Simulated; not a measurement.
Timings for NH5Te: PBE, CCSD(T) and more

NH5Te (SMILES N.[TeH2]) has 7 atoms, and is taken here as neutral and with spin multiplicity 1. A run at the CCSD(T)/def2-TZVPPD level (181 basis functions) took 24 s, on 2 threads of an Intel Xeon 6975P-C (Granite Rapids). Every run below took under a minute.

Neighbour distances: Te–H 1.65 to 1.67 Å, N–H 1.01 Å. No bond of normal length joins NH3 and H2Te, which come within 3.06 Å. Single points, run with an electronic-structure code. Settings: core potential. Each run used 2 threads of an Intel Xeon 6975P-C (Granite Rapids).

Method     Basis                        Energy (hartree)  Correlation energy (hartree)  HOMO–LUMO gap (eV)  Wall time  Notes
BLYP-D4    def2-TZVPPD (181 functions)  −325.72962        –                             –                   1.4 s
PBE-D4     def2-TZVPPD (181 functions)  −325.72027        –                             –                   1.4 s
B97M-V     def2-TZVPPD (181 functions)  −325.78191        –                             –                   3.2 s
r²SCAN-D4  def2-TZVPPD (181 functions)  −325.86973        –                             –                   2.1 s
HSE06-D4   def2-TZVPPD (181 functions)  −325.73859        –                             –                   1.8 s
PBE0-D4    def2-TZVPPD (181 functions)  −325.74414        –                             5.84                1.9 s
ωB97M-V    def2-TZVPPD (181 functions)  −325.73185        –                             –                   3.6 s
B2PLYP     def2-TZVPPD (181 functions)  −325.57495        –                             –                   3.0 s      5 frozen orbitals
MP2        def2-QZVPPD (319 functions)  −325.27586        −0.89457                      –                   8.0 s      5 frozen orbitals
CCSD(T)    def2-TZVPPD (181 functions)  −325.11658        −0.73973                      –                   24 s       5 frozen orbitals

At the same numerical settings on the same kind of machine, ωB97M-V/def2-TZVPPD took about 2.7 times as long as PBE-D4/def2-TZVPPD, B2PLYP/def2-TZVPPD about 2.2 times and CCSD(T)/def2-TZVPPD about 17 times. No ratio to PBE-D4/def2-TZVPPD is drawn for MP2/def2-QZVPPD, since the runs differ in settings.

The CCSD(T)/def2-TZVPPD run was launched with:
    dft run in.yaml --threads 2 --pin off --events-out ev --progress --plain --max-ram 5222MiB

Times are wall-clock times, each measured once on a shared host, where other jobs can slow it. The program was a development build of December 2026, and later builds may differ in speed. Unless noted, its times include a search for a lower state from other starts. The results hold for the settings shown, and need not be converged.
